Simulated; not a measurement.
# What PBE and CCSD(T) cost for SnH6SO2

SnH6SO2 has 10 atoms, and is taken here as neutral and with spin multiplicity 1. A run at the CCSD(T)/def2-TZVPP level (238 basis functions) finished in 97 s, on 8 threads of an Intel Xeon Platinum 8259CL (Cascade Lake). Every run below took under five minutes.

Neighbour distances include: Sn–S 2.43 Å, O–O 1.42 Å, Sn–H 1.70 to 1.71 Å, S–H 1.34 Å. No bond of normal length joins SnH4S and H2O2, which come within 2.32 Å. The geometry need not be a minimum. Single points, computed with an electronic-structure code. Settings: core potential. Each run used 8 threads of an Intel Xeon Platinum 8259CL (Cascade Lake).

| Method | Basis | Energy (hartree) | Correlation energy (hartree) | HOMO–LUMO gap (eV) | Wall time | Notes |
| --- | --- | --- | --- | --- | --- | --- |
| BLYP-D4 | def2-TZVPP (238 functions) | −766.46691 | – | – | 1.9 s |  |
| PBE-D4 | def2-TZVPP (238 functions) | −766.20829 | – | – | 1.6 s |  |
| B97M-V | def2-TZVPP (238 functions) | −766.39487 | – | – | 4.6 s |  |
| r²SCAN-D4 | def2-TZVPP (238 functions) | −766.51653 | – | – | 2.6 s |  |
| B3LYP-D4 | def2-TZVPP (238 functions) | −766.64703 | – | – | 2.7 s |  |
| PBE0-D4 | def2-TZVPP (238 functions) | −766.24625 | – | 6.88 | 2.7 s |  |
| ωB97M-V | def2-TZVPP (238 functions) | −766.40733 | – | – | 6.5 s |  |
| PBE-QIDH | def2-TZVPP (238 functions) | −765.93484 | – | – | 5.0 s | 11 frozen orbitals |
| MP2 | def2-QZVPP (446 functions) | −765.38490 | −1.28834 | – | 16 s | 11 frozen orbitals |
| RPA@PBE | def2-TZVPP (238 functions) | −765.60792 | −1.59258 | – | 4.2 s | 11 frozen orbitals |
| CCSD(T) | def2-TZVPP (238 functions) | −765.16766 | −1.09114 | – | 97 s | 11 frozen orbitals |

On like hardware and at like settings, PBE-QIDH/def2-TZVPP took about 3.1 times as long as PBE-D4/def2-TZVPP, RPA@PBE/def2-TZVPP about 2.6 times and CCSD(T)/def2-TZVPP about 61 times. No ratio to PBE-D4/def2-TZVPP is drawn for MP2/def2-QZVPP, since the runs differ in settings.

The CCSD(T)/def2-TZVPP run was launched with `dft run in.yaml --threads 8 --pin off --events-out ev --progress --plain --max-ram 19148MiB`.

Each time is the wall time of a single run on a host shared with other jobs, which makes it rough. The times of the program are those of a development build of December 2026. Unless noted, its times include a search for a lower state from other starts. The results hold for the settings shown, and need not be converged.
